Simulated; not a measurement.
# How long does r²SCAN take for CH2AlB?

CH2AlB (SMILES B=[C-][AlH+]) has 5 atoms, and is taken here as neutral and with spin multiplicity 1. A run at the r²SCAN-D4/def2-SVP level (56 basis functions) finished in 1.2 s, on 1 thread of an Intel Xeon Platinum 8259CL (Cascade Lake). Every run below took under ten seconds.

Neighbour distances: Al–C 1.83 Å, B–C 1.37 Å, Al–H 1.61 Å, B–H 1.15 Å. Single points, run with an electronic-structure code. Hardware for each run: 1 thread of an Intel Xeon Platinum 8259CL (Cascade Lake).

| Method | Basis | Energy (hartree) | Wall time | Notes |
| --- | --- | --- | --- | --- |
| r²SCAN-D4 | def2-SVP (56 functions) | −306.26943 | 1.2 s | no search from other starts |
| HF | STO-3G (21 functions) | −301.74725 | 0.14 s |  |

No ratio is drawn from the two times, since the runs differ in settings.

The r²SCAN-D4/def2-SVP run was launched with `dft run input.yaml --threads 1 --pin off --max-ram 2610MiB --events-out events.jsonl --progress --plain --runs-dir runs`.

Times are wall-clock times, each measured once on a host shared with other jobs, which makes it rough. The times of the program are those of a development build of December 2026. Unless noted, its times include a search for a lower state from other starts. Results belong to these settings; their convergence is not shown here.
